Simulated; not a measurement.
# How long does MP2 take for Ga13Sb11F6?

Ga13Sb11F6 has 30 atoms, and is taken here as neutral and with spin multiplicity 1. A run at the MP2/def2-SVP level (786 basis functions) needed 22 s, on one NVIDIA H100 GPU and 11 threads of an AMD EPYC 7R13 (Zen 3), building on an earlier run.

Neighbour distances: Sb–Sb 2.88 Å, Ga–Sb 2.55 to 3.15 Å, Ga–Ga 2.90 to 3.05 Å, Ga–F 1.78 to 2.03 Å. Single points, run with an electronic-structure code. Settings: no search from other starts; core potential; started from an earlier run. Each one ran with one NVIDIA H100 GPU and 11 threads of an AMD EPYC 7R13 (Zen 3).

| Method | Basis | Energy (hartree) | Correlation energy (hartree) | HOMO–LUMO gap (eV) | Wall time | Notes |
| --- | --- | --- | --- | --- | --- | --- |
| PBE-D4 | def2-TZVP (1360 functions) | −28262.37167 | – | 0.60 | 8.5 s | density fitting |
| r²SCAN-D4 | def2-SVP (786 functions) | −28263.29625 | – | 0.66 | 6.0 s | density fitting |
| PBE0-D4 | def2-TZVP (1360 functions) | −28262.92557 | – | 1.55 | 20 s | density fitting |
| MP2 | def2-SVP (786 functions) | −28233.24457 | −5.24427 | – | 22 s | 167 frozen orbitals |

No ratio to PBE-D4/def2-TZVP is drawn for r²SCAN-D4/def2-SVP, PBE0-D4/def2-TZVP or MP2/def2-SVP, because of different settings or a start from an earlier run.

The MP2/def2-SVP run was launched with `dft run in.yaml --threads 11 --pin off --events-out ev --progress --plain --max-ram 110592MiB --backend cuda --devices 0, --max-vram 75GiB`.

Times are wall-clock times, each measured once on a host shared with other jobs, which makes it rough. The times of the program are those of a development build of December 2026. Results belong to these settings; their convergence is not shown here.
